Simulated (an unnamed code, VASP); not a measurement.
# Timings for CoC: PBE and r²SCAN

The system is a crystal of composition CoC. A relaxation of cell and atoms at the r²SCAN level (2 atoms, 24×24×24 k mesh) finished in 8.8 min in VASP, with 1 MPI rank on an Intel Xeon (Emerald Rapids).

Starting cell: 2 atoms, space group Fm-3m, edges of 2.818 Å, angles of 60°, 7.91 Å³ per atom. Relaxation of cell and atoms, computed with VASP 6.6.1. Further output: populations. Settings: plane waves to 600 eV with PAW (C, Co); a 24×24×24 k mesh; spin-polarised. r²SCAN took 8.8 min with 1 MPI rank on an Intel Xeon (Emerald Rapids). Result: relaxed volume 7.92 Å³/atom, no gap, net moment 0.43 μB.

The time of r²SCAN includes a first step with PBE, which took 51 s.

Starting cell: 2 atoms, space group Fm-3m, edges of 3.047 Å, angles of 60°, 10.00 Å³ per atom. Relaxation of cell and atoms, computed with the unnamed code. Settings: plane waves to 420 eV with PAW; a 17×17×17 k mesh; spin-polarised; PBE. Result: relaxed volume 8.02 Å³/atom, no gap, net moment 0.20 μB.

Each step of the r²SCAN run was launched with `mpirun -np 1 vasp_std > vasp.out`.

Times are wall-clock times, each measured once on a shared host, where other jobs can slow it. The unnamed code was a development build of December 2026. Some runs may not have reached the lowest state. Results belong to these settings; their convergence is not shown here.
